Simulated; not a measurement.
# What LDA and r²SCAN cost for NaThS2

The system is a crystal of composition NaThS2. A run at the r²SCAN level (4 atoms, 10×10×10 k mesh) took 25 s, on 2 threads of an Arm Neoverse V1. Every run below took under a minute.

Cell: 4 atoms, space group R-3m, edges of 7.299 Å, angles of 31.9°, 24.11 Å³ per atom. Single points with forces, stress and populations, computed with an electronic-structure code. Settings: a 10×10×10 k mesh; no spin polarisation. Each run used 2 threads of an Arm Neoverse V1.
- LDA (plane waves to 420 eV with PAW): 7.9 s; no gap, pressure −4.1 GPa, largest force 0.251 eV/Å
- PBEsol (plane waves to 420 eV with PAW): 8.2 s; no gap, pressure −2.4 GPa, largest force 0.200 eV/Å
- r²SCAN (plane waves to 500 eV with PAW; also fields on a grid): 25 s; no gap, pressure −0.3 GPa, largest force 0.050 eV/Å

No ratio to LDA is drawn for r²SCAN, since the runs differ in settings.

The r²SCAN run was launched with `dft run input.yaml --threads 2 --pin off --max-ram 3072MiB --backend cpu --events-out ev --progress --plain --runs-dir out`.

Times are wall-clock times, each measured once on a host shared with other jobs, which makes it rough. The times of the program are those of a development build of December 2026. Results belong to these settings; their convergence is not shown here.
